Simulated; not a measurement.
# How long does r²SCAN take for LiCrCAsO7?

The system is a periodic cell of composition LiCrCAsO7. A run at the r²SCAN level (22 atoms, 7×5×4 k mesh) needed 5.1 min, on 1 thread of an Intel Xeon Platinum 8488C (Sapphire Rapids). Every run below took under ten minutes.

Cell: 22 atoms, space group P2_1, edges of 5.173, 6.459 and 8.848 Å, angles of 90°, 93.9° and 90°, 13.41 Å³ per atom. Single points with forces, stress, populations and field gradients, run with an electronic-structure code. Settings: a 7×5×4 k mesh; no spin polarisation. Hardware for each run: 1 thread of an Intel Xeon Platinum 8488C (Sapphire Rapids).

| Method | Basis | Gap (eV) | Pressure (GPa) | Largest force (eV/Å) | Wall time | Notes |
| --- | --- | --- | --- | --- | --- | --- |
| PBE | PAW, 420 eV | none | −2.5 | 1.038 | 2.7 min |  |
| r²SCAN | PAW, 500 eV | none | −7.3 | 1.081 | 5.1 min | also fields on a grid |

No cost ratio is given, since the runs differ in settings. The forces show that the atoms are well away from equilibrium.

The r²SCAN run was launched with `dft run input.yaml --threads 1 --pin off --max-ram 2560MiB --backend cpu --events-out ev --progress --plain --runs-dir out`.

Times are wall-clock times, each measured once on a shared host, where other jobs can slow it. The program was a development build of December 2026, and later builds may differ in speed. The results hold for the settings shown, and need not be converged.
